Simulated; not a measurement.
# C5H9O3: results and run times by method

C5H9O3 (SMILES COC1CO[C+](C)O1) has 17 atoms, and is taken here with a charge of +1 and with spin multiplicity 1. A run at the CCSD(T)/def2-SVP level (157 basis functions) finished in 65 s, on 4 threads of an Arm Neoverse V1.

Neighbour distances: C–O 1.27 to 1.58 Å, C–C 1.47 to 1.53 Å, C–H 1.09 to 1.10 Å. Single points, computed with an electronic-structure code. Hardware for each run: 4 threads of an Arm Neoverse V1.

| Method | Basis | Energy (hartree) | Correlation energy (hartree) | Wall time | Notes |
| --- | --- | --- | --- | --- | --- |
| MP2 | def2-TZVPP (374 functions) | −420.60403 | −1.50312 | 12 s | 8 frozen orbitals |
| CCSD(T) | def2-SVP (157 functions) | −419.92115 | −1.31273 | 65 s | 8 frozen orbitals |

No cost ratio is given, since the runs differ in settings.

Another geometry was used too. Neighbour distances: C–O 1.28 to 1.50 Å, C–C 1.46 to 1.54 Å, C–H 1.09 to 1.10 Å. Single point, computed with an electronic-structure code. Settings: def2-SVP (157 functions); no search from other starts. r²SCAN-D4 took 2.4 s on 4 threads of an Arm Neoverse V1. Result: energy −420.81336 hartree.

The CCSD(T)/def2-SVP run was launched with `dft run input.yaml --threads 4 --pin off --max-ram 7830MiB --events-out events.jsonl --progress --plain --runs-dir runs`.

Times are wall-clock times, each measured once on a host shared with other jobs, which makes it rough. The times of the program are those of a development build of December 2026. Unless noted, its times include a search for a lower state from other starts. The results hold for the settings shown, and need not be converged.
